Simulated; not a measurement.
# MgSi2H6 at 2 levels of theory: results, times and hardware

MgSi2H6 has 9 atoms, and is taken here as neutral and with spin multiplicity 1. A run at the r²SCAN-D4/def2-SVP level (84 basis functions) needed 2.4 s, on 1 thread of an Arm Neoverse V2. Every run below took under ten seconds.

Neighbour distances: Mg–Si 2.43 Å, Si–H 1.45 to 1.53 Å. No bond of normal length joins MgSiH, SiH4 and H, which come within 2.19 Å. Single points, computed with an electronic-structure code. Each one ran with 1 thread of an Arm Neoverse V2.

| Method | Basis | Energy (hartree) | Wall time | Notes |
| --- | --- | --- | --- | --- |
| r²SCAN-D4 | def2-SVP (84 functions) | −782.16263 | 2.4 s | no search from other starts |
| HF | STO-3G (33 functions) | −771.51088 | 0.16 s |  |

No ratio is drawn from the two times, since the runs differ in settings.

The r²SCAN-D4/def2-SVP run was launched with `dft run input.yaml --threads 1 --pin off --max-ram 2610MiB --events-out events.jsonl --progress --plain --runs-dir runs`.

Times are wall-clock times, each measured once on a shared host, where other jobs can slow it. The program was a development build of December 2026, and later builds may differ in speed. Unless noted, its times include a search for a lower state from other starts. The results hold for the settings shown, and need not be converged.
